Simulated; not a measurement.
# C5H9F at 2 levels of theory: results, times and hardware

C5H9F (SMILES CC1(C)CC1F) has 15 atoms, and is taken here as neutral and with spin multiplicity 1. A run at the r²SCAN-D4/def2-SVP level (129 basis functions) took 5.4 s, on 2 threads of an Intel Xeon at 2.5 GHz (Skylake/Cascade Lake). Every run below took under ten seconds.

Neighbour distances: C–F 1.37 Å, C–C 1.50 to 1.51 Å, C–H 1.08 to 1.09 Å. Single points, computed with an electronic-structure code. Each run used 2 threads of an Intel Xeon at 2.5 GHz (Skylake/Cascade Lake).
- r²SCAN-D4 (def2-SVP, 129 functions; no search from other starts): 5.4 s; energy −295.37502 hartree
- HF (STO-3G, 39 functions): 1.1 s; energy −290.28169 hartree

No ratio is drawn from the two times, since the runs differ in settings.

The r²SCAN-D4/def2-SVP run was launched with `dft run input.yaml --threads 2 --pin off --max-ram 4350MiB --events-out events.jsonl --progress --plain --runs-dir runs`.

Each time is the wall time of a single run on a shared host, where other jobs can slow it. The times of the program are those of a development build of December 2026. Unless noted, its times include a search for a lower state from other starts. Results belong to these settings; their convergence is not shown here.
